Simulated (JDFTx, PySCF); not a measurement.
# CH4AlCl: results and run times by method

The system is CH4AlCl in a periodic box. A run at the G₀W₀@PBE0 level (7 atoms, 1×1×1 k mesh) took 31 s in PySCF, on 2 threads of an Intel Xeon 6975P-C (Granite Rapids), building on an earlier run.

Cell: 7 atoms, edges of 13.000 Å, angles of 90°. Single points, run with PySCF 2.14.0. Settings: Gaussian basis pob-tzvp-rev2 (all-electron); a 1×1×1 k mesh; no spin polarisation; integrals read from an earlier run. Hardware for each run: 2 threads of an Intel Xeon 6975P-C (Granite Rapids).
- RPA@PBE (11 frozen bands; time includes a second solve with a finite-size correction): 29 s; correlation energy −2.085 eV/atom
- G₀W₀@PBE0 (11 frozen bands): 31 s; gap 12.55 eV

No ratio is drawn from the two times, because of a start from an earlier run. The 12.55 eV of G₀W₀@PBE0 is a quasiparticle gap; its starting point has 8.09 eV.

Cell: 7 atoms, edges of 13.000 Å, angles of 90°. Its atoms' positions may differ from those above. Single point with forces, run with JDFTx 1.7.0 (patched build). Settings: plane waves to 1116 eV with PseudoDojo-SR-PBE-0.5-standard with smoothed tails; a 1×1×1 k mesh; no spin polarisation. PBE result: gap 4.99 eV, largest force 0.199 eV/Å.

The G₀W₀@PBE0 run was launched with `OMP_NUM_THREADS=2 python -u run.py > log`.

Each time is the wall time of a single run on a host shared with other jobs, which makes it rough. Gaps lie between the cell's highest filled and lowest empty level on the k mesh. The results hold for the settings shown, and need not be converged.
